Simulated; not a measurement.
# How long does r²SCAN take for Ge2ClF3?

Ge2ClF3 has 6 atoms, and is taken here as neutral and with spin multiplicity 1. A run at the r²SCAN-D4/def2-SVP level (124 basis functions) took 1.2 s, on 2 threads of an Intel Xeon 6975P-C (Granite Rapids). Every run below took under ten seconds.

Neighbour distances: Ge–Cl 2.12 Å, Ge–F 1.80 to 2.18 Å. Single points, run with an electronic-structure code. Each one ran with 2 threads of an Intel Xeon 6975P-C (Granite Rapids).
- r²SCAN-D4 (def2-SVP, 124 functions; no search from other starts): 1.2 s; energy −4912.83693 hartree, HOMO–LUMO gap 4.42 eV
- HF (STO-3G, 60 functions): 0.32 s; energy −4852.21603 hartree

No ratio is drawn from the two times, since the runs differ in settings.

The r²SCAN-D4/def2-SVP run was launched with `dft run input.yaml --threads 2 --pin off --max-ram 4350MiB --events-out events.jsonl --progress --plain --runs-dir runs`.

Each time is the wall time of a single run on a host shared with other jobs, which makes it rough. The program was a development build of December 2026, and later builds may differ in speed. Unless noted, its times include a search for a lower state from other starts. Results belong to these settings; their convergence is not shown here.
